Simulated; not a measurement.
# What PBE and HSE06 cost for Cd36S36O

The system is a supercell of composition Cd36S36O with a charge of −2 per cell. A run at the HSE06 level (73 atoms, 1×1×1 shifted k mesh) needed 50 s, on one NVIDIA H100 GPU and 4 threads of an AMD EPYC 7R13 (Zen 3), building on an earlier run. Every run below took under a minute.

Cell: 73 atoms, edges of 12.492, 12.492 and 13.535 Å, angles of 90°, 90° and 120°, 25.06 Å³ per atom. Single points with forces, run with an electronic-structure code. Settings: a 1×1×1 shifted k mesh; no spin polarisation. Each one ran with one NVIDIA H100 GPU and 4 threads of an AMD EPYC 7R13 (Zen 3).
- PBE (plane waves to 420 eV with PAW (an earlier set); started from an earlier run): 4.6 s; gap 1.52 eV, largest force 0.019 eV/Å
- r²SCAN (plane waves to 500 eV with PAW (an earlier set)): 6.0 s; gap 1.86 eV, largest force 0.182 eV/Å
- HSE06 (plane waves to 420 eV with PAW (an earlier set); started from an earlier run; also populations and analysis of states): 50 s; gap 2.60 eV, largest force 0.280 eV/Å

No ratio to PBE is drawn for r²SCAN or HSE06, since the runs differ in settings. The gap is 1.08 eV wider with HSE06 than with PBE.

Times are wall-clock times, each measured once on a host shared with other jobs, which makes it rough. Other jobs may have used the GPU too. The program was a development build of December 2026, and later builds may differ in speed. Gaps lie between the cell's highest filled and lowest empty level on the k mesh. Results belong to these settings; their convergence is not shown here.
